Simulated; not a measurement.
# The cost of calculations on SiHSeO

SiHSeO has 4 atoms, and is taken here as neutral and with spin multiplicity 2. A run at the CCSD(T)/def2-TZVPP level (135 basis functions) took 92 s, on 2 threads of an Arm Neoverse V1. Every run below took under five minutes.

Neighbour distances: Si–Se 2.29 Å, Si–O 1.52 Å, Se–H 1.47 Å. Single points, run with an electronic-structure code. Settings: def2-TZVPP (135 functions); unrestricted. Each run used 2 threads of an Arm Neoverse V1.
- PBE-D4: 2.4 s; energy −2766.34360 hartree
- r²SCAN-D4: 7.5 s; energy −2766.84858 hartree
- B3LYP-D4: 4.1 s; energy −2766.97904 hartree
- PBE0-D4: 3.8 s; energy −2766.43327 hartree
- ωB97M-V: 15 s; energy −2766.74192 hartree
- CCSD(T) (15 frozen orbitals): 92 s; energy −2764.90627 hartree, correlation energy −0.64146 hartree

No ratio to PBE-D4 is drawn for the higher levels, because of different settings or searches for a lower state.

The CCSD(T) run was launched with `dft run in.yaml --threads 2 --pin off --events-out ev --progress --plain --max-ram 4352MiB`.

Times are wall-clock times, each measured once on a host shared with other jobs, which makes it rough. The program was a development build of December 2026, and later builds may differ in speed. Unless noted, its times include a search for a lower state from other starts. The results hold for the settings shown, and need not be converged.
